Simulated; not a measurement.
# How long does CCSD(T) take for B10Si?

B10Si has 11 atoms, and is taken here as neutral and with spin multiplicity 1. A run at the CCSD(T)/def2-SVP level (158 basis functions) needed 36 s, on 4 threads of an Arm Neoverse V1, building on an earlier run. Every run below took under a minute.

Neighbour distances: B–Si 1.96 to 2.17 Å, B–B 1.54 to 1.96 Å. Single points, computed with an electronic-structure code. Each run used 4 threads of an Arm Neoverse V1.

| Method | Basis | Energy (hartree) | Correlation energy (hartree) | HOMO–LUMO gap (eV) | Dipole (D) | Wall time | Notes |
| --- | --- | --- | --- | --- | --- | --- | --- |
| PBE-D4 | def2-TZVP (347 functions) | −537.35798 | – | 1.74 | – | 6.5 s | no search from other starts; started from an earlier run |
| revPBE-D4 | def2-TZVP (347 functions) | −537.80716 | – | 1.76 | – | 6.0 s | no search from other starts; started from an earlier run |
| r²SCAN-D4 | def2-TZVP (347 functions) | −537.68659 | – | 1.95 | 1.27 | 14 s | no search from other starts; started from an earlier run; also forces |
| HF | def2-TZVP (347 functions) | −535.50262 | – | 6.98 | – | 7.5 s | no search from other starts; started from an earlier run |
| PBE0-D4 | def2-TZVP (347 functions) | −537.40507 | – | 3.14 | – | 14 s | no search from other starts; started from an earlier run |
| ωB97M-V | def2-TZVP (347 functions) | −537.72072 | – | – | 1.66 | 36 s | also forces |
| ωB97X-V | def2-TZVP (347 functions) | −537.70653 | – | 6.58 | – | 28 s | no search from other starts; started from an earlier run |
| MP2 | def2-TZVP (347 functions) | −536.62265 | −1.12003 | – | – | 14 s | 15 frozen orbitals; no search from other starts; started from an earlier run |
| RPA@PBE | def2-TZVP (347 functions) | −537.17420 | −1.75018 | – | – | 16 s | 15 frozen orbitals; no search from other starts; started from an earlier run |
| CCSD(T) | def2-SVP (158 functions) | −536.18564 | −1.04029 | – | – | 36 s | 15 frozen orbitals; no search from other starts; started from an earlier run |

No ratio to PBE-D4/def2-TZVP is drawn for the higher levels, because of different settings or a start from an earlier run.

The CCSD(T)/def2-SVP run was launched with `dft run in.yaml --threads 4 --pin off --events-out ev --progress --plain --max-ram 4787MiB`.

Each time is the wall time of a single run on a host shared with other jobs, which makes it rough. The times of the program are those of a development build of December 2026. Unless noted, its times include a search for a lower state from other starts. Results belong to these settings; their convergence is not shown here.
